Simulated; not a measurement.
Ti2H6O7 at 12 levels of theory: results, times and hardware

Ti2H6O7 has 15 atoms, and is taken here as neutral and with spin multiplicity 1. A run at the RPA@PBE/def2-TZVP level (343 basis functions) took 23 s, on 4 threads of an Arm Neoverse V2, building on an earlier run. Every run below took under a minute.

Neighbour distances: Ti–Ti 3.06 Å, Ti–O 1.77 to 1.82 Å, Ti–H 2.38 Å, O–H 0.96 to 0.97 Å. Single points, computed with an electronic-structure code. Settings: def2-TZVPP.

Method     Energy (hartree)  Dipole (D)  Wall time  Hardware                                            Notes
LDA        −2222.06293       0.47        2.7 s      8 threads, Intel Xeon 6975P-C (Granite Rapids)      also forces
PBE-D4     −2228.88903       0.47        3.1 s      8 threads, Intel Xeon 6975P-C (Granite Rapids)      also forces
B97M-V     −2229.24911       0.47        9.0 s      8 threads, Intel Xeon 6975P-C (Granite Rapids)      also forces
r²SCAN-D4  −2229.55453       0.47        5.4 s      8 threads, Intel Xeon 6975P-C (Granite Rapids)      also forces
B3LYP-D4   −2229.89317       0.48        8.7 s      8 threads, Intel Xeon 6975P-C (Granite Rapids)      also forces
PBE0-D4    −2228.86998       0.47        7.1 s      8 threads, Intel Xeon 6975P-C (Granite Rapids)      also forces
ωB97M-V    −2229.54907       0.48        14 s       8 threads, Intel Xeon 6975P-C (Granite Rapids)      also forces
PBE-QIDH   −2228.55954       –           9.2 s      8 threads, Intel Xeon 6975P-C (Granite Rapids)
MP2        −2227.58537       –           8.5 s      8 threads, Intel Xeon 6975P-C (Granite Rapids)
CCSD(T)    −2227.69738       –           36 s       1 × NVIDIA H100 + 4 threads, AMD EPYC 7R13 (Zen 3)

With matching settings and hardware, r²SCAN-D4 took about 1.7 times as long as PBE-D4, and PBE0-D4 about 2.3 times. No ratio to PBE-D4 is drawn for some of the others, because of different hardware or settings or possibly different loads on the hosts.

Another geometry was used too. Neighbour distances: Ti–Ti 3.07 Å, Ti–O 1.80 to 1.84 Å, Ti–H 2.37 Å, O–H 0.97 to 0.99 Å. Single points, computed with an electronic-structure code. Settings: def2-TZVP (343 functions); no search from other starts; started from an earlier run. Each run used 4 threads of an Arm Neoverse V2.

Method   Energy (hartree)  Correlation energy (hartree)  HOMO–LUMO gap (eV)  Wall time  Notes
BLYP-D4  −2229.87229       –                             4.32                7.5 s
RPA@PBE  −2228.48172       −3.72876                      –                   23 s       17 frozen orbitals

No ratio is drawn from the two times, because of a start from an earlier run.

The RPA@PBE/def2-TZVP run was launched with:
    dft run in.yaml --threads 4 --pin off --events-out ev --progress --plain --max-ram 4787MiB

Each time is the wall time of a single run on a shared host, where other jobs can slow it. Other jobs may have used the GPU too. The times of the program are those of a development build of December 2026. Unless noted, its times include a search for a lower state from other starts. Results belong to these settings; their convergence is not shown here.
